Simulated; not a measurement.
# C2H7InO3 at 2 levels of theory: results, times and hardware

C2H7InO3 has 13 atoms, and is taken here as neutral and with spin multiplicity 1. A run at the r²SCAN-D4/def2-SVP level (131 basis functions) needed 4.8 s, on 2 threads of an Intel Xeon at 2.5 GHz (Skylake/Cascade Lake). Every run below took under ten seconds.

Neighbour distances include: In–O 2.26 Å, In–C 2.63 Å, C–O 1.29 to 1.45 Å, O–H 0.96 Å. No bond of normal length joins CH4 and CH3InO3, which come within 2.57 Å. Single points, computed with an electronic-structure code. Hardware for each run: 2 threads of an Intel Xeon at 2.5 GHz (Skylake/Cascade Lake).
- r²SCAN-D4 (def2-SVP, 131 functions; no search from other starts; core potential): 4.8 s; energy −495.95283 hartree
- HF (STO-3G, 59 functions): 2.0 s; energy −5983.25677 hartree

No cost ratio is given, since the runs differ in settings.

The r²SCAN-D4/def2-SVP run was launched with `dft run input.yaml --threads 2 --pin off --max-ram 4350MiB --events-out events.jsonl --progress --plain --runs-dir runs`.

Each time is the wall time of a single run on a host shared with other jobs, which makes it rough. The program was a development build of December 2026, and later builds may differ in speed. Unless noted, its times include a search for a lower state from other starts. Results belong to these settings; their convergence is not shown here.
